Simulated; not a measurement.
# Timings for CH2AlOS: PBE, B3LYP and more

CH2AlOS has 6 atoms, and is taken here with a charge of +1 and with spin multiplicity 1. A run at the B3LYP-D4/def2-TZVPP level (174 basis functions) took 1.1 s, on 2 threads of an AMD EPYC 9B45 (Zen 5).

Neighbour distances include: Al–S 2.12 Å, S–O 1.67 Å, Al–O 1.75 Å, Al–C 1.89 Å. Single points, computed with an electronic-structure code. Settings: def2-TZVPP (174 functions). Hardware for each run: 2 threads of an AMD EPYC 9B45 (Zen 5).

| Method | Energy (hartree) | HOMO–LUMO gap (eV) | Wall time |
| --- | --- | --- | --- |
| PBE-D4 | −754.42412 | – | 1.6 s |
| r²SCAN-D4 | −754.73119 | – | 3.2 s |
| B3LYP-D4 | −754.88000 | – | 1.1 s |
| PBE0-D4 | −754.44858 | 1.19 | 1.1 s |
| ωB97M-V | −754.73625 | – | 3.3 s |

With matching settings and hardware, r²SCAN-D4 took about 1.9 times as long as PBE-D4, and ωB97M-V about 2.0 times.

The B3LYP-D4 run was launched with `dft run in.yaml --threads 2 --pin off --events-out ev --progress --plain --max-ram 4352MiB`.

Times are wall-clock times, each measured once on a shared host, where other jobs can slow it. The times of the program are those of a development build of December 2026. Unless noted, its times include a search for a lower state from other starts. The results hold for the settings shown, and need not be converged.
